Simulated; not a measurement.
How long does r²SCAN take for PrSO?

The system is a crystal of composition PrSO. A run at the r²SCAN level (6 atoms, 6×6×6 k mesh) took 36 s, on 8 threads of an Arm Neoverse V2.

Cell: 6 atoms, space group Immm, edges of 7.021 Å, angles of 147.6°, 141.3° and 51.4°, 19.26 Å³ per atom. Single points with forces, stress and populations, computed with an electronic-structure code. Settings: spin-polarised.

Method  Basis        k mesh    Gap (eV)  Pressure (GPa)  Net moment (μB)  Wall time  Hardware                    Notes
LDA     PAW, 420 eV  14×14×14  none      −10.9           3.97             21 min     2 threads, Arm Neoverse N1  also analysis of states
r²SCAN  PAW, 500 eV  6×6×6     0.64      −3.6            0.00             36 s       8 threads, Arm Neoverse V2

No cost ratio is given, since the runs differ in hardware and settings.

The r²SCAN run was launched with:
    dft run input.yaml --threads 8 --pin off --max-ram 12288MiB --backend cpu --events-out ev --progress --plain --runs-dir out

Each time is the wall time of a single run on a host shared with other jobs, which makes it rough. The program was a development build of December 2026, and later builds may differ in speed. With spin, its times can include a search for a lower state. Gaps are read on the k mesh, which can miss the band edges. Some runs may not have reached the lowest state. The results hold for the settings shown, and need not be converged.
